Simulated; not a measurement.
# The cost of calculations on BeRh

The system is a crystal of composition BeRh. A relaxation of cell and atoms at the r²SCAN level (2 atoms, 20×20×20 k mesh) needed 40 s, on 1 thread of an Arm Neoverse V2. Every run below took under a minute.

Starting cell: 2 atoms, space group Pm-3m, edges of 2.768 Å, angles of 90°, 10.60 Å³ per atom. Relaxations of cell and atoms, computed with an electronic-structure code. Settings: a 20×20×20 k mesh; no spin polarisation. Hardware for each run: 1 thread of an Arm Neoverse V2.
- PBE (plane waves to 420 eV with PAW): 19 s; relaxed volume 10.74 Å³/atom, no gap
- r²SCAN (plane waves to 500 eV with PAW): 40 s; relaxed volume 10.56 Å³/atom, no gap

No ratio is drawn from the two times, since the runs differ in settings.

The r²SCAN run was launched with `dft run input.yaml --threads 1 --pin off --max-ram 2560MiB --backend cpu --events-out ev --progress --plain --runs-dir out`.

Each time is the wall time of a single run on a host shared with other jobs, which makes it rough. The times of the program are those of a development build of December 2026. Results belong to these settings; their convergence is not shown here.
